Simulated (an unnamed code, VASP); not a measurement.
# How long does HSE06 take for Cs2ZnF6?

The system is a crystal of composition Cs2ZnF6. A run at the HSE06 level (9 atoms, 2×2×2 k mesh) finished in 7.1 min in VASP, with 1 MPI rank on an AMD EPYC 9R14 (Zen 4).

Cell: 9 atoms, space group Fm-3m, edges of 6.458 Å, angles of 60°, 21.16 Å³ per atom. Single point with forces and stress, run with VASP 6.6.1. Settings: plane waves to 520 eV with PAW (Cs_sv, F, Zn); a 2×2×2 k mesh; no spin polarisation. HSE06 (PRECFOCK = Fast) took 7.1 min with 1 MPI rank on an AMD EPYC 9R14 (Zen 4). Result: no gap, pressure −0.9 GPa, largest force 0.177 eV/Å.

The time of HSE06 includes a first step with PBE, which took 42 s.

Another cell: 9 atoms, space group Fm-3m, edges of 6.292 Å, angles of 60°, 19.57 Å³ per atom. Single point with forces and stress, run with the unnamed code. Settings: plane waves to 500 eV with PAW; a 4×4×4 k mesh; no spin polarisation; r²SCAN. Result: no gap, pressure 6.1 GPa, largest force 1.898 eV/Å.

The forces show that the atoms are well away from equilibrium.

Each step of the HSE06 run was launched with `mpirun -np 1 vasp_std > vasp.out`.

Each time is the wall time of a single run on a shared host, where other jobs can slow it. The 2×2×2 mesh is coarse, and a denser one would cost more. The results hold for the settings shown, and need not be converged.
